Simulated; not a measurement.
# What HF and r²SCAN cost for CH5ISnZn

CH5ISnZn has 9 atoms, and is taken here as neutral and with spin multiplicity 1. A run at the r²SCAN-D4/def2-SVP level (122 basis functions) needed 3.3 s, on 2 threads of an Arm Neoverse V1. Every run below took under a minute.

Neighbour distances include: Zn–Sn 2.56 Å, Sn–C 2.25 Å, I–H 1.59 Å, Sn–H 1.87 Å. No bond of normal length joins CH4SnZn and HI, which come within 1.77 Å. Single points, computed with an electronic-structure code. Each run used 2 threads of an Arm Neoverse V1.
- r²SCAN-D4 (def2-SVP, 122 functions; no search from other starts; core potential): 3.3 s; energy −2332.33705 hartree
- HF (STO-3G, 82 functions): 18 s; energy −14611.48335 hartree

No ratio is drawn from the two times, since the runs differ in settings.

The r²SCAN-D4/def2-SVP run was launched with `dft run input.yaml --threads 2 --pin off --max-ram 4350MiB --events-out events.jsonl --progress --plain --runs-dir runs`.

Times are wall-clock times, each measured once on a shared host, where other jobs can slow it. The program was a development build of December 2026, and later builds may differ in speed. Unless noted, its times include a search for a lower state from other starts. Results belong to these settings; their convergence is not shown here.
